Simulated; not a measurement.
# CFNaO: results and run times by method

CFNaO (SMILES O=[C+][Na-][F]) has 4 atoms, and is taken here as neutral and with spin multiplicity 1. A run at the CCSD(T)/def2-TZVPP level (125 basis functions) needed 13 s, on 2 threads of an Arm Neoverse V2.

Neighbour distances: Na–F 1.96 Å, Na–C 2.49 Å, C–O 1.13 Å. Single points, run with an electronic-structure code. Each one ran with 2 threads of an Arm Neoverse V2.

| Method | Basis | Energy (hartree) | Correlation energy (hartree) | HOMO–LUMO gap (eV) | Dipole (D) | Wall time | Notes |
| --- | --- | --- | --- | --- | --- | --- | --- |
| PBE0 | def2-TZVPD (152 functions) | −375.26647 | – | 5.95 | 7.40 | 2.0 s | also forces |
| CCSD(T) | def2-TZVPP (125 functions) | −374.98590 | −0.82842 | – | – | 13 s | 4 frozen orbitals |

No cost ratio is given, since the runs differ in settings.

Another geometry was used too. Neighbour distances: Na–F 1.76 Å, Na–C 2.47 Å, C–O 1.12 Å. Single point, computed with an electronic-structure code. Settings: def2-SVP (57 functions); no search from other starts. r²SCAN-D4 took 0.74 s on 2 threads of an Arm Neoverse V2. Result: energy −375.11668 hartree.

The CCSD(T)/def2-TZVPP run was launched with `dft run input.yaml --threads 2 --pin off --max-ram 4350MiB --events-out events.jsonl --progress --plain --runs-dir runs`.

Each time is the wall time of a single run on a shared host, where other jobs can slow it. The times of the program are those of a development build of December 2026. Unless noted, its times include a search for a lower state from other starts. The results hold for the settings shown, and need not be converged.
